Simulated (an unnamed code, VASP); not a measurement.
# What r²SCAN cost for K3ScI6

The system is a crystal of composition K3ScI6. A relaxation of cell and atoms at the r²SCAN+rVV10 level (10 atoms, 4×4×4 k mesh) finished in 7.4 min in the unnamed code, on 4 threads of an Intel Xeon at 2.5 GHz (Skylake/Cascade Lake).

Starting cell: 10 atoms, space group R3, edges of 8.591 Å, angles of 58.9°, 43.71 Å³ per atom. Relaxation of cell and atoms, run with the unnamed code. Settings: plane waves to 500 eV with PAW; a 4×4×4 k mesh; no spin polarisation. r²SCAN+rVV10 took 7.4 min on 4 threads of an Intel Xeon at 2.5 GHz (Skylake/Cascade Lake). Result: relaxed volume 43.55 Å³/atom, gap 2.89 eV.

The cell is the same as at the start above. Single point with forces and stress, computed with VASP 6.6.1. Settings: plane waves to 500 eV with PAW (I, K_sv, Sc_sv); a 4×4×4 k mesh; no spin polarisation. PBEsol result: gap 2.58 eV, pressure 0.0 GPa, largest force 0.012 eV/Å.

The r²SCAN+rVV10 run was launched with `dft run input.yaml --threads 4 --pin off --max-ram 4608MiB --backend cpu --events-out ev --progress --plain --runs-dir out`.

Times are wall-clock times, each measured once on a shared host, where other jobs can slow it. The unnamed code was a development build of December 2026, and later builds may differ in speed. Gaps are read on the k mesh, which can miss the band edges. The results hold for the settings shown, and need not be converged.
